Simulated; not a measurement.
CaNbNO2 at 4 levels of theory: results, times and hardware

The system is a crystal of composition CaNbNO2. A run at the HSE06 level (20 atoms, 4×4×2 k mesh) needed 1.9 min, on one NVIDIA H100 GPU and 2 threads of an AMD EPYC 7R13 (Zen 3). Every run below took under five minutes.

Cell: 20 atoms, space group P2_1/c, edges of 5.520, 5.644 and 9.577 Å, angles of 90°, 125° and 90°, 12.22 Å³ per atom. Single points with forces, stress and bands on a path, run with an electronic-structure code. Settings: no spin polarisation. Each one ran with one NVIDIA H100 GPU and 2 threads of an AMD EPYC 7R13 (Zen 3).

Method  Basis        k mesh  Gap (eV)  Pressure (GPa)  Largest force (eV/Å)  Wall time
PBE     PAW, 420 eV  6×4×4   0.69      3.5             0.081                 8.0 s
r²SCAN  PAW, 500 eV  6×4×4   1.00      0.0             0.003                 11 s
HSE06   PAW, 420 eV  4×4×2   1.78      −2.4            0.171                 1.9 min
PBE0    PAW, 420 eV  4×4×2   2.47      −2.4            0.172                 2.5 min

No ratio to PBE is drawn for r²SCAN, HSE06 or PBE0, since the runs differ in settings.

Starting cell: 20 atoms, space group P2_1/c, edges of 5.550, 5.680 and 9.626 Å, angles of 90°, 124.9° and 90°, 12.44 Å³ per atom. Relaxation of cell and atoms, run with an electronic-structure code. Settings: plane waves to 500 eV with PAW; a 6×4×4 k mesh; no spin polarisation. r²SCAN took 29 s on one NVIDIA H100 GPU and 2 threads of an AMD EPYC 7R13 (Zen 3). Result: relaxed volume 12.22 Å³/atom, gap 1.00 eV.

Times are wall-clock times, each measured once on a shared host, where other jobs can slow it. Other jobs may have used the GPU too. The program was a development build of December 2026, and later builds may differ in speed. Gaps are read on the k mesh, which can miss the band edges. Results belong to these settings; their convergence is not shown here.
